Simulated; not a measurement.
# Timings for Mg16Si16CP32: PBEsol and HSE06

The system is a supercell of composition Mg16Si16CP32. A run at the HSE06 level (65 atoms, 1×1×1 shifted k mesh) finished in 5.2 min, on 7 threads of an Arm Neoverse V2. Every run below took under ten minutes.

Cell: 65 atoms, edges of 11.466, 11.466 and 10.082 Å, angles of 90°, 20.39 Å³ per atom. Single point with forces, populations and analysis of states, run with an electronic-structure code. Settings: plane waves to 420 eV with PAW; a 1×1×1 shifted k mesh; no spin polarisation; symmetry off. HSE06 took 5.2 min on 7 threads of an Arm Neoverse V2. Result: gap 1.88 eV, largest force 0.327 eV/Å.

Starting cell: 65 atoms, edges of 11.466, 11.466 and 10.082 Å, angles of 90°, 20.39 Å³ per atom. Its atoms' positions may differ from those above. Relaxation of the atoms, run with an electronic-structure code. Further output: populations. Settings: plane waves to 420 eV with PAW; a 1×1×1 shifted k mesh; no spin polarisation; symmetry off. PBEsol took 3.5 min on 7 threads of an Arm Neoverse V2. Result: gap 1.17 eV.

The HSE06 run was launched with `dft run in.yaml --threads 7 --pin off --max-ram 13300MiB --runs-dir r --events-out ev --progress --plain`.

Each time is the wall time of a single run on a shared host, where other jobs can slow it. The program was a development build of December 2026, and later builds may differ in speed. Gaps lie between the cell's highest filled and lowest empty level on the k mesh. The results hold for the settings shown, and need not be converged.
